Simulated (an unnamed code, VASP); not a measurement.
The cost of calculations on GeBrCl

The system is a slab of composition GeBrCl. A run at the HSE06 level (3 atoms, 6×6×1 k mesh) needed 2.8 min in the unnamed code, on 4 threads of an Intel Xeon Platinum 8259CL (Cascade Lake).

Cell: 3 atoms, edges of 3.962, 3.962 and 29.271 Å, angles of 90°, 90° and 120°. Single points with forces, stress and bands on a path, run with the unnamed code. Settings: no spin polarisation. Each run used 4 threads of an Intel Xeon Platinum 8259CL (Cascade Lake).

Method  Basis        k mesh   Gap (eV)  Largest force (eV/Å)  Wall time  Notes
PBE     PAW, 420 eV  12×12×1  2.54      0.121                 7.6 s      also fields on a grid
r²SCAN  PAW, 500 eV  12×12×1  2.87      0.001                 16 s
HSE06   PAW, 420 eV  6×6×1    3.40      0.038                 2.8 min    also fields on a grid
PBE0    PAW, 420 eV  6×6×1    4.10      0.038                 2.9 min    also fields on a grid

No ratio to PBE is drawn for r²SCAN, HSE06 or PBE0, since the runs differ in settings.

The cell is the same as above. Single points with forces and stress, computed with VASP 6.6.1. Settings: no spin polarisation.

Method  Basis                       k mesh   Gap (eV)  Largest force (eV/Å)  Hardware                      Notes
PBE     PAW (Br, Cl, Ge_d), 410 eV  12×12×1  2.54      0.126                 1 MPI rank, AMD EPYC (Zen 5)
r²SCAN  PAW (Br, Cl, Ge_d), 450 eV  6×6×1    2.87      0.007                 1 MPI rank, Intel Xeon
HSE06   PAW (Br, Cl, Ge_d), 410 eV  6×6×1    3.40      0.039                 1 MPI rank, AMD EPYC (Zen 5)  also fields on a grid

The starting cell is the same as above. Relaxation of the atoms and part of the cell, run with the unnamed code. Further output: fields on a grid. Settings: plane waves to 420 eV with PAW; a 6×6×1 k mesh; no spin polarisation. HSE06 took 6.9 min on 4 threads of an Intel Xeon Platinum 8259CL (Cascade Lake). Result: gap 3.32 eV.

Another structure of this composition, at the start: 3 atoms, edges of 4.006, 4.006 and 29.271 Å, angles of 90°, 90° and 120°. Relaxations of the atoms and part of the cell, computed with the unnamed code. Settings: a 6×6×1 k mesh; no spin polarisation. Hardware for each run: 4 threads of an Intel Xeon Platinum 8259CL (Cascade Lake).

Method  Basis        Gap (eV)  Wall time
PBEsol  PAW, 420 eV  2.44      13 s
r²SCAN  PAW, 500 eV  2.87      33 s

No cost ratio is given, since the runs differ in settings.

The HSE06 (unnamed code, single point) run was launched with:
    dft run input.yaml --threads 4 --pin off --max-ram 5529MiB --backend cpu --events-out ev --progress --plain --runs-dir out

Times are wall-clock times, each measured once on a host shared with other jobs, which makes it rough. The unnamed code was a development build of December 2026, and later builds may differ in speed. Gaps lie between the cell's highest filled and lowest empty level on the k mesh. The results hold for the settings shown, and need not be converged.
